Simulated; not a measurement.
# What PBEsol and r²SCAN cost for SrPb2Se3

The system is a crystal of composition SrPb2Se3. A relaxation of cell and atoms at the r²SCAN+rVV10 level (6 atoms, 6×6×4 k mesh) finished in 3.4 min, on 2 threads of an Arm Neoverse V1. Every run below took under five minutes.

Starting cell: 6 atoms, space group P3m1, edges of 5.138, 5.138 and 7.419 Å, angles of 90°, 90° and 120°, 28.26 Å³ per atom. Relaxation of cell and atoms, run with an electronic-structure code. Further output: fields on a grid. Settings: plane waves to 500 eV with PAW; a 6×6×4 k mesh; no spin polarisation. r²SCAN+rVV10 took 3.4 min on 2 threads of an Arm Neoverse V1. Result: relaxed volume 29.02 Å³/atom, gap 1.40 eV.

Starting cell: 6 atoms, space group P3m1, edges of 4.592, 4.592 and 11.159 Å, angles of 90°, 90° and 120°, 33.96 Å³ per atom. Relaxation of cell and atoms, computed with an electronic-structure code. Settings: plane waves to 420 eV with PAW; a 6×6×2 k mesh; no spin polarisation. PBEsol took 2.1 min on 2 threads of an Arm Neoverse V1. Result: relaxed volume 28.26 Å³/atom, gap 1.06 eV.

The r²SCAN+rVV10 run was launched with `dft run input.yaml --threads 2 --pin off --max-ram 2211MiB --backend cpu --events-out ev --progress --plain --runs-dir out`.

Each time is the wall time of a single run on a shared host, where other jobs can slow it. The times of the program are those of a development build of December 2026. Gaps are read on the k mesh, which can miss the band edges. Results belong to these settings; their convergence is not shown here.
